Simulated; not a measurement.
# Hf7ZnHO16 at 3 levels of theory: results, times and hardware

The system is a supercell of composition Hf7ZnHO16. A run at the HSE06 level (25 atoms, 1×1×1 shifted k mesh) finished in 55 s, on one NVIDIA H100 GPU and 2 threads of an AMD EPYC 7R13 (Zen 3), building on an earlier run. Every run below took under a minute.

Cell: 25 atoms, edges of 7.471, 6.784 and 7.336 Å, angles of 63.8°, 65.7° and 61.7°, 11.36 Å³ per atom. Single points with forces, run with an electronic-structure code. Settings: a 1×1×1 shifted k mesh; spin-polarised; total moment held. Each run used one NVIDIA H100 GPU and 2 threads of an AMD EPYC 7R13 (Zen 3).

| Method | Basis | Gap (eV) | Largest force (eV/Å) | Net moment (μB) | Wall time | Notes |
| --- | --- | --- | --- | --- | --- | --- |
| PBE | PAW (an earlier set), 550 eV | 0.17 | 0.030 | 1.00 | 14 s |  |
| r²SCAN | PAW (an earlier set), 500 eV | 0.26 | 0.437 | 1.00 | 14 s |  |
| HSE06 | PAW (an earlier set), 420 eV | 1.08 | 0.614 | 1.00 | 55 s | started from an earlier run; also populations, field gradients and analysis of states |

No ratio to PBE is drawn for r²SCAN or HSE06, since the runs differ in settings. At one k point in this cell, the results of HSE06 may be off.

Each time is the wall time of a single run on a host shared with other jobs, which makes it rough. Other jobs may have used the GPU too. The program was a development build of December 2026, and later builds may differ in speed. With spin, its times can include a search for a lower state. Gaps lie between the cell's highest filled and lowest empty level on the k mesh. The 1×1×1 mesh is coarse, and a denser one would cost more. Results belong to these settings; their convergence is not shown here.
